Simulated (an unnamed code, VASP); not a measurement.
The cost of calculations on Ge2SiN4

The system is a crystal of composition Ge2SiN4. A run at the HSE06 level (14 atoms, 2×6×2 k mesh) took 74 s in the unnamed code, on one NVIDIA H100 GPU and 2 threads of an AMD EPYC 7R13 (Zen 3).

Cell: 14 atoms, space group P2_1/m, edges of 7.932, 3.019 and 7.873 Å, angles of 90°, 120° and 90°, 11.66 Å³ per atom. Single points with forces, stress and bands on a path, computed with the unnamed code. Settings: no spin polarisation. Each one ran with one NVIDIA H100 GPU and 2 threads of an AMD EPYC 7R13 (Zen 3).

Method  Basis        k mesh  Gap (eV)  Pressure (GPa)  Largest force (eV/Å)  Wall time  Notes
PBE     PAW, 420 eV  4×8×4   2.97      6.2             0.146                 9.4 s      also fields on a grid
r²SCAN  PAW, 500 eV  4×8×4   3.47      0.0             0.003                 12 s
HSE06   PAW, 420 eV  2×6×2   4.50      −0.6            0.062                 74 s
PBE0    PAW, 420 eV  2×6×2   5.24      −0.8            0.063                 55 s

No ratio to PBE is drawn for r²SCAN, HSE06 or PBE0, since the runs differ in settings.

The cell is the same as above. Single points with forces and stress, computed with VASP 6.6.1. Settings: plane waves to 520 eV with PAW (Ge_d, N, Si); no spin polarisation.

Method  k mesh  Gap (eV)  Pressure (GPa)  Largest force (eV/Å)  Notes
PBE     4×8×4   2.98      5.6             0.117
r²SCAN  4×8×4   3.46      0.4             0.067
PBE0    2×6×2   5.29      −1.5            0.086                 PRECFOCK = Fast

The gap is 0.48 eV wider with r²SCAN than with PBE.

Starting cell: 14 atoms, space group P2_1/m, edges of 8.010, 3.047 and 7.944 Å, angles of 90°, 120° and 90°, 11.99 Å³ per atom. Relaxation of cell and atoms, computed with the unnamed code. Settings: plane waves to 500 eV with PAW; a 4×8×4 k mesh; no spin polarisation. r²SCAN took 15 s on one NVIDIA H100 GPU and 2 threads of an AMD EPYC 7R13 (Zen 3). Result: relaxed volume 11.66 Å³/atom, gap 3.47 eV.

Each step of the PBE0 (VASP) run was launched with:
    mpirun -np 8 vasp_std > vasp.out

Each time is the wall time of a single run on a shared host, where other jobs can slow it. Other jobs may have used the GPU too. The times of the unnamed code are those of a development build of December 2026. Gaps are read on the k mesh, which can miss the band edges. The results hold for the settings shown, and need not be converged.
